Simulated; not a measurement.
# C4H14Cd2N2: results and run times by method

C4H14Cd2N2 has 22 atoms, and is taken here as neutral and with spin multiplicity 1. A run at the RPA@PBE/def2-TZVP level (350 basis functions) took 30 s, on 4 threads of an Arm Neoverse V2, building on an earlier run.

Neighbour distances include: Cd–Cd 3.31 Å, Cd–N 2.25 Å, C–N 1.45 Å, Cd–H 1.69 Å. Single points, run with an electronic-structure code. Settings: no search from other starts. Hardware for each run: 4 threads of an Arm Neoverse V2.

| Method | Basis | Energy (hartree) | Correlation energy (hartree) | HOMO–LUMO gap (eV) | Dipole (D) | Wall time | Notes |
| --- | --- | --- | --- | --- | --- | --- | --- |
| PBE-D4 | def2-TZVP (350 functions) | −605.60241 | – | 3.54 | 0.08 | 8.5 s | core potential; started from an earlier run; also forces |
| r²SCAN-D4 | def2-TZVP (350 functions) | −605.90151 | – | 4.04 | – | 14 s | core potential; started from an earlier run |
| HF | STO-3G (98 functions) | −11088.53784 | – | 15.14 | – | 1.5 s |  |
| B3LYP-D4 | def2-TZVP (350 functions) | −606.10300 | – | 4.99 | – | 13 s | core potential; started from an earlier run |
| PBE0-D4 | def2-TZVP (350 functions) | −605.61542 | – | 5.45 | – | 13 s | core potential; started from an earlier run |
| ωB97M-V | def2-TZVP (350 functions) | −605.66914 | – | 9.07 | – | 34 s | core potential; started from an earlier run |
| MP2 | def2-TZVP (350 functions) | −604.44086 | −2.16456 | – | – | 16 s | 6 frozen orbitals; core potential; started from an earlier run |
| RPA@PBE | def2-TZVP (350 functions) | −605.38658 | −3.22663 | – | – | 30 s | 6 frozen orbitals; core potential; started from an earlier run |

No ratio to PBE-D4/def2-TZVP is drawn for the higher levels, since the runs differ in settings.

The RPA@PBE/def2-TZVP run was launched with `dft run in.yaml --threads 4 --pin off --events-out ev --progress --plain --max-ram 4787MiB`.

Each time is the wall time of a single run on a shared host, where other jobs can slow it. The times of the program are those of a development build of December 2026. The results hold for the settings shown, and need not be converged.
